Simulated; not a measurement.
# Timings for CH3AlClSi: PBE, CCSD(T) and more

CH3AlClSi has 7 atoms, and is taken here with a charge of +1 and with spin multiplicity 1. A run at the CCSD(T)/def2-TZVPP level (199 basis functions) needed 36 s, on 2 threads of an Arm Neoverse V2.

Neighbour distances include: Al–Si 2.59 Å, C–Cl 1.72 Å, Si–C 1.84 Å, Al–C 1.98 Å. Single points, run with an electronic-structure code. Settings: def2-TZVPP (199 functions). Hardware for each run: 2 threads of an Arm Neoverse V2.

| Method | Energy (hartree) | Correlation energy (hartree) | HOMO–LUMO gap (eV) | Wall time | Notes |
| --- | --- | --- | --- | --- | --- |
| PBE-D4 | −1031.21340 | – | – | 2.1 s |  |
| r²SCAN-D4 | −1031.61724 | – | – | 4.6 s |  |
| B3LYP-D4 | −1031.79507 | – | – | 2.8 s |  |
| PBE0-D4 | −1031.29666 | – | 4.02 | 2.9 s |  |
| ωB97M-V | −1031.65300 | – | – | 9.0 s |  |
| CCSD(T) | −1030.26491 | −0.59494 | – | 36 s | 16 frozen orbitals |

At the same numerical settings on the same kind of machine, r²SCAN-D4 took about 2.1 times as long as PBE-D4, ωB97M-V about 4.2 times and CCSD(T) about 17 times.

The CCSD(T) run was launched with `dft run in.yaml --threads 2 --pin off --events-out ev --progress --plain --max-ram 4352MiB`.

Each time is the wall time of a single run on a host shared with other jobs, which makes it rough. The times of the program are those of a development build of December 2026. Unless noted, its times include a search for a lower state from other starts. Results belong to these settings; their convergence is not shown here.
